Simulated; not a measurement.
# ZrZn14O16: results and run times by method

The system is a supercell of composition ZrZn14O16. A run at the HSE06 level (31 atoms, 1×1×1 shifted k mesh) took 38 s, on 8 threads of an Intel Xeon Platinum 8259CL (Cascade Lake). Every run below took under a minute.

Cell: 31 atoms, edges of 6.560, 6.560 and 10.588 Å, angles of 90°, 90° and 120°, 12.73 Å³ per atom. Single points with forces, computed with an electronic-structure code. Settings: no spin polarisation. Each one ran with 8 threads of an Intel Xeon Platinum 8259CL (Cascade Lake).

| Method | Basis | k mesh | Gap (eV) | Largest force (eV/Å) | Wall time |
| --- | --- | --- | --- | --- | --- |
| PBE | PAW (an earlier set), 420 eV | 2×2×2 shifted | 2.00 | 0.246 | 8.4 s |
| r²SCAN | PAW (an earlier set), 500 eV | 1×1×1 shifted | 3.43 | 0.285 | 6.7 s |
| HSE06 | PAW (an earlier set), 420 eV | 1×1×1 shifted | 4.67 | 0.403 | 38 s |

No ratio to PBE is drawn for r²SCAN or HSE06, since the runs differ in settings. At one k point in this cell, the results of HSE06 may be off.

The HSE06 run was launched with `dft run input.yaml --threads 8 --pin off --max-ram 18841MiB --backend cpu --events-out ev --progress --plain --runs-dir out`.

Times are wall-clock times, each measured once on a shared host, where other jobs can slow it. The times of the program are those of a development build of December 2026. Gaps lie between the cell's highest filled and lowest empty level on the k mesh. The 1×1×1 mesh is coarse, and a denser one would cost more. The results hold for the settings shown, and need not be converged.
